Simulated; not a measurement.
What PBE and HSE06 cost for SrTiO3

The system is a periodic cell of composition SrTiO3. A run at the HSE06 level (40 atoms, 1×1×1 shifted k mesh) finished in 56 s, on 8 threads of an Arm Neoverse V1. Every run below took under a minute.

Cell: 40 atoms, space group Pm-3m, edges of 7.873 Å, angles of 90°, 12.20 Å³ per atom. Single points with forces, computed with an electronic-structure code. Settings: no spin polarisation.

Method  Basis                         k mesh         Gap (eV)  Pressure (GPa)  Wall time  Hardware                          Notes
PBE     PAW (an earlier set), 420 eV  1×1×1 shifted  2.55      –               1.5 s      8 threads, Arm Neoverse V1
PBEsol  PAW (an earlier set), 420 eV  1×1×1 shifted  2.51      −6.0            1.6 s      8 threads, Arm Neoverse V1        also stress
r²SCAN  PAW (an earlier set), 500 eV  1×1×1 shifted  2.92      −4.0            2.7 s      8 threads, Arm Neoverse V1        also stress
HSE06   PAW (an earlier set), 420 eV  1×1×1 shifted  4.08      −5.8            56 s       8 threads, Arm Neoverse V1        also stress
PBE0    PAW (an earlier set), 420 eV  1×1×1          3.67      −4.0            17 s       8 threads, AMD EPYC 7R13 (Zen 3)  also stress

At the same numerical settings on the same kind of machine, HSE06 took about 36 times as long as PBEsol. No ratio to PBEsol is drawn for r²SCAN or PBE0, since the runs differ in hardware or settings. From PBE to HSE06 the gap goes from 2.55 to 4.08 eV.

The HSE06 run was launched with:
    dft run input.yaml --threads 8 --pin off --max-ram 19783MiB --backend cpu --events-out ev --progress --plain --runs-dir out

Times are wall-clock times, each measured once on a shared host, where other jobs can slow it. The program was a development build of December 2026, and later builds may differ in speed. Gaps are read on the k mesh, which can miss the band edges. The 1×1×1 mesh is coarse, and a denser one would cost more. The results hold for the settings shown, and need not be converged.
